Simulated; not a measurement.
What PBE and CCSD(T) cost for CH4FSi

CH4FSi has 7 atoms, and is taken here with a charge of +1 and with spin multiplicity 1. A run at the CCSD(T)/def2-TZVP level (123 basis functions) took 12 s, on 1 thread of an Arm Neoverse V1.

Neighbour distances: Si–F 1.58 Å, Si–C 1.81 Å, Si–H 1.47 Å, C–H 1.10 to 1.11 Å. Single points, computed with an electronic-structure code. Settings: def2-TZVP (123 functions). Hardware for each run: 1 thread of an Arm Neoverse V1.

Method   Energy (hartree)  Correlation energy (hartree)  Wall time  Notes
PBE      −429.35874        –                             1.8 s
SVWN5    −427.48141        –                             1.1 s
r²SCAN   −429.56799        –                             3.9 s
HF       −428.41114        –                             0.87 s
B3LYP    −429.68769        –                             2.2 s
PBE0-D4  −429.39480        –                             2.0 s
ωB97M-V  −429.59132        –                             8.7 s
B2PLYP   −429.44972        –                             3.9 s      7 frozen orbitals
MP2      −428.92376        −0.51262                      1.4 s      7 frozen orbitals
RPA@PBE  −429.21536        −0.84409                      5.1 s      7 frozen orbitals
CCSD(T)  −428.96762        −0.55648                      12 s       7 frozen orbitals

On like hardware and at like settings, B2PLYP took about 2.2 times as long as PBE, MP2 about 0.77 times and RPA@PBE about 2.9 times. A ratio under one can come from fewer iterations or a quieter host. No ratio to PBE is drawn for CCSD(T), since the runs differ in settings. MP2 gives 92 % of the correlation energy of CCSD(T).

The CCSD(T) run was launched with:
    dft run run.yaml --threads 1 --pin off --max-ram 3480MiB --events-out events.jsonl --progress --plain --runs-dir runs

Each time is the wall time of a single run on a shared host, where other jobs can slow it. The program was a development build of December 2026, and later builds may differ in speed. Unless noted, its times include a search for a lower state from other starts. The results hold for the settings shown, and need not be converged.
